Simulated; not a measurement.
# How long does r²SCAN take for ReS3?

The system is a crystal of composition ReS3. A run at the r²SCAN level (8 atoms, 6×6×8 k mesh) needed 4.8 min, on 1 thread of an Intel Xeon Platinum 8488C (Sapphire Rapids). Every run below took under five minutes.

Cell: 8 atoms, space group C2/m, edges of 5.828, 5.828 and 5.701 Å, angles of 118°, 118° and 87°, 18.44 Å³ per atom. Single points with forces, stress, bands on a path, DOS, Bader charges and populations, computed with an electronic-structure code. Settings: a 6×6×8 k mesh; no spin polarisation. Each run used 1 thread of an Intel Xeon Platinum 8488C (Sapphire Rapids).
- PBE (plane waves to 420 eV with PAW): 3.4 min; no gap, pressure 0.0 GPa, largest force 0.003 eV/Å
- r²SCAN (plane waves to 500 eV with PAW; also fields on a grid): 4.8 min; no gap, pressure −2.1 GPa, largest force 0.139 eV/Å

No ratio is drawn from the two times, since the runs differ in settings.

The r²SCAN run was launched with `dft run input.yaml --threads 1 --pin off --max-ram 2560MiB --backend cpu --events-out ev --progress --plain --runs-dir out`.

Each time is the wall time of a single run on a shared host, where other jobs can slow it. The times of the program are those of a development build of December 2026. The results hold for the settings shown, and need not be converged.
